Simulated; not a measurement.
# What LDA and r²SCAN cost for YPd2Si2

The system is a crystal of composition YPd2Si2. A relaxation of cell and atoms at the r²SCAN level (5 atoms, 6×6×6 k mesh) took 1.8 min, on 1 thread of an Arm Neoverse N1.

Starting cell: 5 atoms, space group I4/mmm, edges of 5.720 Å, angles of 137.7°, 137.7° and 61.3°, 16.75 Å³ per atom. Relaxations of cell and atoms, run with an electronic-structure code. Settings: a 6×6×6 k mesh; no spin polarisation.

| Method | Basis | Relaxed volume (Å³/atom) | Gap (eV) | Wall time | Hardware |
| --- | --- | --- | --- | --- | --- |
| LDA | PAW, 420 eV | 16.28 | none | 21 s | 1 thread, Intel Xeon Platinum 8375C (Ice Lake) |
| PBEsol | PAW, 420 eV | 16.66 | none | 27 s | 1 thread, Intel Xeon Platinum 8375C (Ice Lake) |
| r²SCAN | PAW, 500 eV | 17.00 | none | 1.8 min | 1 thread, Arm Neoverse N1 |

No ratio to LDA is drawn for r²SCAN, since the runs differ in hardware and settings.

The r²SCAN run was launched with `dft run input.yaml --threads 1 --pin off --max-ram 2560MiB --backend cpu --events-out ev --progress --plain --runs-dir out`.

Each time is the wall time of a single run on a host shared with other jobs, which makes it rough. The program was a development build of December 2026, and later builds may differ in speed. Results belong to these settings; their convergence is not shown here.
